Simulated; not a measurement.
# The cost of calculations on C3H7BBrF

C3H7BBrF (SMILES CCCB(F)Br) has 13 atoms, and is taken here as neutral and with spin multiplicity 3, which need not be its ground state. A run at the PBE0/def2-SVPD level (200 basis functions) finished in 73 s, on 2 threads of an AMD EPYC (Zen 3). Every run below took under five minutes.

Neighbour distances include: B–Br 1.94 Å, B–F 1.33 Å, C–C 1.53 to 1.54 Å, B–C 1.57 Å. Single point, run with an electronic-structure code. Settings: def2-SVPD (200 functions); unrestricted. PBE0 took 73 s on 2 threads of an AMD EPYC (Zen 3). Result: energy −2816.22553 hartree.

Another geometry was used too. Neighbour distances include: B–Br 1.88 Å, B–F 1.32 Å, C–C 1.52 to 1.54 Å, B–C 1.58 Å. Single point, computed with an electronic-structure code. Settings: def2-SVP (137 functions); unrestricted; no search from other starts. r²SCAN-D4 took 14 s on 2 threads of an AMD EPYC (Zen 3). Result: energy −2816.63901 hartree.

The PBE0/def2-SVPD run was launched with `dft run input.yaml --threads 2 --pin off --max-ram 4350MiB --events-out events.jsonl --progress --plain --runs-dir runs`.

Times are wall-clock times, each measured once on a shared host, where other jobs can slow it. The times of the program are those of a development build of December 2026. Unless noted, its times include a search for a lower state from other starts. Results belong to these settings; their convergence is not shown here.
